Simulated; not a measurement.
The cost of calculations on CuSi47C48H

The system is a supercell of composition CuSi47C48H. A run at the HSE06 level (97 atoms, 1×1×1 shifted k mesh) needed 4.6 min, on 8 threads of an AMD EPYC 7R43 (Zen 3), building on an earlier run. Every run below took under five minutes.

Cell: 97 atoms, edges of 10.718, 10.718 and 10.129 Å, angles of 90°, 90° and 120°, 10.39 Å³ per atom. Single points with forces, run with an electronic-structure code. Settings: no spin polarisation. Each one ran with 8 threads of an AMD EPYC 7R43 (Zen 3).

Method  Basis                         k mesh         Gap (eV)  Largest force (eV/Å)  Wall time  Notes
PBE     PAW (an earlier set), 420 eV  2×2×2 shifted  0.04      0.168                 53 s       started from an earlier run; also populations and analysis of states
r²SCAN  PAW (an earlier set), 500 eV  1×1×1 shifted  0.18      0.417                 25 s
HSE06   PAW (an earlier set), 420 eV  1×1×1 shifted  0.87      0.417                 4.6 min    started from an earlier run; also populations and analysis of states

No ratio to PBE is drawn for r²SCAN or HSE06, since the runs differ in settings.

The HSE06 run was launched with:
    dft run input.yaml --threads 8 --pin off --max-ram 18841MiB --backend cpu --events-out ev --progress --plain --runs-dir out

Times are wall-clock times, each measured once on a shared host, where other jobs can slow it. The program was a development build of December 2026, and later builds may differ in speed. Gaps lie between the cell's highest filled and lowest empty level on the k mesh. The results hold for the settings shown, and need not be converged.
